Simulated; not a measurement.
What PBE and HSE06 cost for Cd16ZnSe16

The system is a supercell of composition Cd16ZnSe16. A run at the HSE06 level (33 atoms, 1×1×1 shifted k mesh) needed 17 s, on one NVIDIA H100 GPU and 2 threads of an AMD EPYC 7R13 (Zen 3), building on an earlier run. Every run below took under a minute.

Cell: 33 atoms, edges of 8.680, 8.680 and 14.156 Å, angles of 90°, 90° and 120°, 27.99 Å³ per atom. Single points with forces, computed with an electronic-structure code. Settings: a 1×1×1 shifted k mesh; no spin polarisation. Each run used one NVIDIA H100 GPU and 2 threads of an AMD EPYC 7R13 (Zen 3).

Method  Basis                         Gap (eV)  Largest force (eV/Å)  Wall time  Notes
PBE     PAW (an earlier set), 550 eV  1.36      0.030                 4.5 s
r²SCAN  PAW (an earlier set), 500 eV  1.59      0.070                 2.2 s
HSE06   PAW (an earlier set), 420 eV  –         0.060                 17 s       started from an earlier run; also populations and analysis of states

No ratio to PBE is drawn for r²SCAN or HSE06, since the runs differ in settings. At one k point in this cell, the results of HSE06 may be off.

Each time is the wall time of a single run on a host shared with other jobs, which makes it rough. Other jobs may have used the GPU too. The times of the program are those of a development build of December 2026. Gaps lie between the cell's highest filled and lowest empty level on the k mesh. The 1×1×1 mesh is coarse, and a denser one would cost more. Results belong to these settings; their convergence is not shown here.
